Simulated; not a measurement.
# What PBE and CCSD(T) cost for CH4O

CH4O has 6 atoms, and is taken here as neutral and with spin multiplicity 1. A run at the CCSD(T)/def2-TZVPP level (118 basis functions) took 2.2 s, on 2 threads of an Intel Xeon 6975P-C (Granite Rapids). Every run below took under ten seconds.

Neighbour distances: C–O 1.76 Å, O–H 0.96 Å, C–H 1.10 Å. Single points, computed with an electronic-structure code. Settings: def2-TZVPP (118 functions). Hardware for each run: 2 threads of an Intel Xeon 6975P-C (Granite Rapids).
- PBE-D4: 0.40 s; energy −115.49929 hartree
- r²SCAN-D4: 0.65 s; energy −115.57020 hartree
- B3LYP-D4: 0.45 s; energy −115.64657 hartree
- PBE0-D4: 0.45 s; energy −115.50277 hartree, HOMO–LUMO gap 5.05 eV
- ωB97M-V: 1.2 s; energy −115.58510 hartree
- CCSD(T) (2 frozen orbitals): 2.2 s; energy −115.42132 hartree, correlation energy −0.46230 hartree

On like hardware and at like settings, CCSD(T) took about 1.7 times as long as ωB97M-V.

The CCSD(T) run was launched with `dft run in.yaml --threads 2 --pin off --events-out ev --progress --plain --max-ram 4352MiB`.

Times are wall-clock times, each measured once on a host shared with other jobs, which makes it rough. The program was a development build of December 2026, and later builds may differ in speed. Unless noted, its times include a search for a lower state from other starts. The results hold for the settings shown, and need not be converged.
